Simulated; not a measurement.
# The cost of calculations on Cs2AuGaBr6

The system is a crystal of composition Cs2AuGaBr6. A run at the r²SCAN level (10 atoms, 4×4×4 k mesh) needed 15 s, on 2 threads of an Arm Neoverse V2.

Cell: 10 atoms, space group Fm-3m, edges of 7.650 Å, angles of 60°, 31.65 Å³ per atom. Single points with forces, stress and bands on a path, run with an electronic-structure code. Settings: a 4×4×4 k mesh; no spin polarisation. Each run used 2 threads of an Arm Neoverse V2.
- PBE (plane waves to 420 eV with PAW): 6.9 s; no gap, pressure 1.1 GPa, largest force 0.289 eV/Å
- r²SCAN (plane waves to 500 eV with PAW): 15 s; no gap, pressure 0.0 GPa, largest force 0.004 eV/Å

No cost ratio is given, since the runs differ in settings.

The r²SCAN run was launched with `dft run input.yaml --threads 2 --pin off --max-ram 3686MiB --backend cpu --events-out ev --progress --plain --runs-dir out`.

Times are wall-clock times, each measured once on a shared host, where other jobs can slow it. The program was a development build of December 2026, and later builds may differ in speed. Results belong to these settings; their convergence is not shown here.
